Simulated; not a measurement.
# CH4ClFGe: results and run times by method

CH4ClFGe (SMILES F[CH2][GeH-][ClH+]) has 8 atoms, and is taken here as neutral and with spin multiplicity 1. A run at the r²SCAN-D4/def2-SVP level (98 basis functions) took 6.3 s, on 1 thread of an Intel Xeon at 2.5 GHz (Skylake/Cascade Lake).

Neighbour distances include: Ge–Cl 2.62 Å, Ge–C 2.08 Å, C–F 1.40 Å, Ge–H 1.65 Å. Single points, computed with an electronic-structure code. Each one ran with 1 thread of an Intel Xeon at 2.5 GHz (Skylake/Cascade Lake).
- r²SCAN-D4 (def2-SVP, 98 functions; no search from other starts): 6.3 s; energy −2676.87406 hartree, HOMO–LUMO gap 3.23 eV
- HF (STO-3G, 41 functions): 1.6 s; energy −2643.98588 hartree

No cost ratio is given, since the runs differ in settings.

The r²SCAN-D4/def2-SVP run was launched with `dft run input.yaml --threads 1 --pin off --max-ram 2610MiB --events-out events.jsonl --progress --plain --runs-dir runs`.

Times are wall-clock times, each measured once on a shared host, where other jobs can slow it. The program was a development build of December 2026, and later builds may differ in speed. Unless noted, its times include a search for a lower state from other starts. The results hold for the settings shown, and need not be converged.
